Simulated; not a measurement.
# What r²SCAN and PBE0 cost for C4H6Cl2O

C4H6Cl2O (SMILES ClC1COCC1Cl) has 13 atoms, and is taken here as neutral and with spin multiplicity 3, which need not be its ground state. A run at the PBE0/def2-SVPD level (205 basis functions) finished in 2.9 min, on 2 threads of an AMD EPYC (Zen 3). Every run below took under five minutes.

Neighbour distances: C–Cl 1.82 Å, C–O 1.42 Å, C–C 1.53 Å, C–H 1.10 to 1.11 Å. Single point, run with an electronic-structure code. Settings: def2-SVPD (205 functions); unrestricted. PBE0 took 2.9 min on 2 threads of an AMD EPYC (Zen 3). Result: energy −1150.43234 hartree.

Another geometry was used too. Neighbour distances: C–Cl 1.79 Å, C–O 1.41 Å, C–C 1.52 to 1.53 Å, C–H 1.09 to 1.10 Å. Single point, run with an electronic-structure code. Settings: def2-SVP (136 functions); unrestricted; no search from other starts. r²SCAN-D4 took 20 s on 2 threads of an AMD EPYC (Zen 3). Result: energy −1150.77551 hartree.

The PBE0/def2-SVPD run was launched with `dft run input.yaml --threads 2 --pin off --max-ram 5220MiB --events-out events.jsonl --progress --plain --runs-dir runs`.

Times are wall-clock times, each measured once on a host shared with other jobs, which makes it rough. The program was a development build of December 2026, and later builds may differ in speed. Unless noted, its times include a search for a lower state from other starts. The results hold for the settings shown, and need not be converged.
